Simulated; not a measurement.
# MnSi23O48: results and run times by method

The system is a supercell of composition MnSi23O48 with a charge of +1 per cell. A run at the HSE06 level (72 atoms, 1×1×1 shifted k mesh) finished in 14 s, on one NVIDIA GB200 GPU and 8 threads of an Arm Neoverse V2.

Cell: 72 atoms, edges of 9.902, 9.902 and 10.886 Å, angles of 90°, 90° and 120°, 12.84 Å³ per atom. Single points with forces, populations and analysis of states, run with an electronic-structure code. Settings: a 1×1×1 shifted k mesh; no spin polarisation; symmetry off. Each one ran with one NVIDIA GB200 GPU and 8 threads of an Arm Neoverse V2.
- r²SCAN (plane waves to 500 eV with PAW): 3.8 s; gap 0.01 eV, largest force 0.199 eV/Å
- HSE06 (plane waves to 420 eV with PAW): 14 s; gap 2.43 eV, largest force 0.564 eV/Å

No ratio is drawn from the two times, since the runs differ in settings.

The HSE06 run was launched with `dft run in.yaml --threads 8 --pin off --max-ram 118750MiB --runs-dir r --events-out ev --progress --plain --backend cuda --devices 0, --max-vram 170GiB`.

Times are wall-clock times, each measured once on a host shared with other jobs, which makes it rough. Other jobs may have used the GPU too. The program was a development build of December 2026, and later builds may differ in speed. Gaps lie between the cell's highest filled and lowest empty level on the k mesh. The 1×1×1 mesh is coarse, and a denser one would cost more. The results hold for the settings shown, and need not be converged.
